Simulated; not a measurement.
# Timings for C3H3IS: BLYP, CCSD(T) and more

C3H3IS (SMILES C=C=C(S)I) has 8 atoms, and is taken here as neutral and with spin multiplicity 1. A run at the CCSD(T)/def2-TZVPP level (227 basis functions) finished in 3.5 min, on 4 threads of an Arm Neoverse V1.

Neighbour distances include: C–I 2.10 Å, C–S 1.76 Å, C–C 1.29 to 1.30 Å, S–H 1.35 Å. Single points, run with an electronic-structure code. Settings: core potential. Each one ran with 4 threads of an Arm Neoverse V1.

| Method | Basis | Energy (hartree) | Correlation energy (hartree) | HOMO–LUMO gap (eV) | Dipole (D) | Wall time | Notes |
| --- | --- | --- | --- | --- | --- | --- | --- |
| BLYP-D4 | def2-TZVPP (227 functions) | −811.92884 | – | 2.94 | – | 2.0 s |  |
| revPBE-D4 | def2-TZVPP (227 functions) | −811.97494 | – | 2.99 | – | 2.0 s |  |
| B97M-V | def2-TZVPP (227 functions) | −811.89718 | – | 3.47 | – | 9.0 s |  |
| r²SCAN-D4 | def2-TZVPP (227 functions) | −812.02923 | – | 3.30 | 1.92 | 4.9 s | also forces |
| HSE06-D4 | def2-TZVPP (227 functions) | −811.73091 | – | 4.16 | – | 4.0 s |  |
| PBE0-D4 | def2-TZVPP (227 functions) | −811.74651 | – | 4.92 | – | 3.1 s |  |
| ωB97X-V | def2-TZVPP (227 functions) | −811.89558 | – | 9.25 | – | 9.0 s |  |
| PBE-QIDH | def2-TZVPP (227 functions) | −811.47625 | – | – | – | 7.0 s | 12 frozen orbitals |
| MP2 | def2-QZVPP (413 functions) | −810.89380 | −1.35891 | – | – | 24 s | 12 frozen orbitals |
| RPA@PBE | def2-TZVPP (227 functions) | −811.12482 | −1.66247 | – | – | 7.0 s | 12 frozen orbitals |
| CCSD(T) | def2-TZVPP (227 functions) | −810.70610 | −1.18864 | – | – | 3.5 min | 12 frozen orbitals |

With matching settings and hardware, PBE-QIDH/def2-TZVPP took about 3.4 times as long as BLYP-D4/def2-TZVPP, RPA@PBE/def2-TZVPP about 3.4 times and CCSD(T)/def2-TZVPP about 100 times. No ratio to BLYP-D4/def2-TZVPP is drawn for r²SCAN-D4/def2-TZVPP or MP2/def2-QZVPP, since the runs differ in settings.

The CCSD(T)/def2-TZVPP run was launched with `dft run in.yaml --threads 4 --pin off --events-out ev --progress --plain --max-ram 10444MiB`.

Times are wall-clock times, each measured once on a host shared with other jobs, which makes it rough. The program was a development build of December 2026, and later builds may differ in speed. Unless noted, its times include a search for a lower state from other starts. The results hold for the settings shown, and need not be converged.
